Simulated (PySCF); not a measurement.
# What M06-L and PBE0 cost for C2H3OS

C2H3OS (SMILES [CH2]C(=O)S) has 7 atoms, and is taken here as neutral and with spin multiplicity 2. A run at the PBE0-D3(BJ)/def2-TZVP level (148 basis functions) finished in 9.3 s in PySCF, on 1 thread of an Arm Neoverse V1. Every run below took under a minute.

Neighbour distances include: C–S 1.80 Å, C–O 1.21 Å, C–C 1.45 Å, S–H 1.35 Å. Single points, computed with PySCF 2.14.0 (with in-house routines). Settings: def2-TZVP (148 functions); unrestricted; density fitting. Hardware for each run: 1 thread of an Arm Neoverse V1.
- M06-L: 26 s; energy −551.42333 hartree, dipole 3.44 D
- HF: 3.5 s; energy −549.90834 hartree, dipole 3.68 D
- BHandHLYP: 9.3 s; energy −551.35933 hartree, dipole 3.74 D
- CAM-B3LYP-D3(BJ): 11 s; energy −551.39420 hartree, dipole 3.68 D
- PBE0-D3(BJ): 9.3 s; energy −551.14066 hartree, dipole 3.61 D

At the same numerical settings on the same kind of machine, PBE0-D3(BJ) took about 2.7 times as long as HF.

Times are wall-clock times, each measured once on a shared host, where other jobs can slow it. The results hold for the settings shown, and need not be converged.
